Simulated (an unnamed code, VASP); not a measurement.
# The cost of calculations on OsSi

The system is a crystal of composition OsSi. A relaxation of cell and atoms at the r²SCAN+rVV10 level (2 atoms, 8×8×8 k mesh) took 6.4 s in the unnamed code, on 2 threads of an AMD EPYC 7R13 (Zen 3).

Starting cell: 2 atoms, space group F-43m, edges of 3.765 Å, angles of 60°, 18.87 Å³ per atom. Relaxation of cell and atoms, run with the unnamed code. Further output: fields on a grid. Settings: plane waves to 500 eV with PAW; an 8×8×8 k mesh; no spin polarisation. r²SCAN+rVV10 took 6.4 s on 2 threads of an AMD EPYC 7R13 (Zen 3). Result: relaxed volume 18.93 Å³/atom, gap 0.01 eV.

Another cell: 2 atoms, space group F-43m, edges of 3.801 Å, angles of 60°, 19.42 Å³ per atom. Single point with fields on a grid, computed with VASP 6.6.1. Settings: plane waves to 520 eV with PAW (Os, Si); an 11×11×11 k mesh; no spin polarisation; PBE. Result: no gap, pressure 0.5 GPa.

The r²SCAN+rVV10 run was launched with `dft run input.yaml --threads 2 --pin off --max-ram 20275MiB --backend cpu --events-out ev --progress --plain --runs-dir out`.

Each time is the wall time of a single run on a shared host, where other jobs can slow it. The times of the unnamed code are those of a development build of December 2026. Gaps are read on the k mesh, which can miss the band edges. Results belong to these settings; their convergence is not shown here.
